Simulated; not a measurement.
# Ge3N4: results and run times by method

Ge3N4 has 7 atoms, and is taken here as neutral and with spin multiplicity 3, which need not be its ground state. A run at the PBE0-D4/def2-TZVP level (268 basis functions) needed 25 s, on 4 threads of an Arm Neoverse V2. Every run below took under a minute.

Neighbour distances: Ge–Ge 2.96 Å, Ge–N 1.90 to 2.28 Å, N–N 1.26 to 1.32 Å. Single points, run with an electronic-structure code. Settings: def2-TZVP (268 functions); unrestricted; no search from other starts. Hardware for each run: 4 threads of an Arm Neoverse V2.

| Method | Energy (hartree) | Wall time | Notes |
| --- | --- | --- | --- |
| PBE-D4 | −6448.86283 | 9.5 s | started from an earlier run |
| r²SCAN-D4 | −6449.86695 | 23 s | started from an earlier run |
| PBE0-D4 | −6448.97590 | 25 s |  |

No ratio to PBE-D4 is drawn for r²SCAN-D4 or PBE0-D4, because of different settings or a start from an earlier run.

The PBE0-D4 run was launched with `dft run in.yaml --threads 4 --pin off --events-out ev --progress --plain --max-ram 4787MiB`.

Each time is the wall time of a single run on a shared host, where other jobs can slow it. The times of the program are those of a development build of December 2026. Results belong to these settings; their convergence is not shown here.
